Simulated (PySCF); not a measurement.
# C8H6N2: results and run times by method

C8H6N2 (SMILES c1cnc2ncccc2c1) has 16 atoms, and is taken here as neutral and with spin multiplicity 1. An NMR calculation at the PBE0/pcSseg-1 level (200 basis functions) needed 36 s in PySCF, on 1 thread of an Arm Neoverse V1.

Neighbour distances: C–N 1.31 to 1.35 Å, C–C 1.37 to 1.43 Å, C–H 1.09 to 1.10 Å. TDDFT calculation with polarisability, run with PySCF 2.14.0 (with in-house routines). Settings: def2-SVPD (248 functions); density fitting; continuum solvent, chloroform. CAM-B3LYP (6 singlets) took 56 s on 1 thread of an Arm Neoverse V1. Result: lowest singlet excitation 4.33 eV, HOMO–LUMO gap 7.75 eV.

The geometry is the same as above. NMR calculation, computed with PySCF 2.14.0 (with in-house routines). Settings: pcSseg-1 (200 functions); density fitting; continuum solvent, chloroform. PBE0 took 36 s on 1 thread of an Arm Neoverse V1. Result: mean C shielding 40.6 ppm, mean H shielding 22.66 ppm, HOMO–LUMO gap 5.48 eV.

Each time is the wall time of a single run on a shared host, where other jobs can slow it. The results hold for the settings shown, and need not be converged.
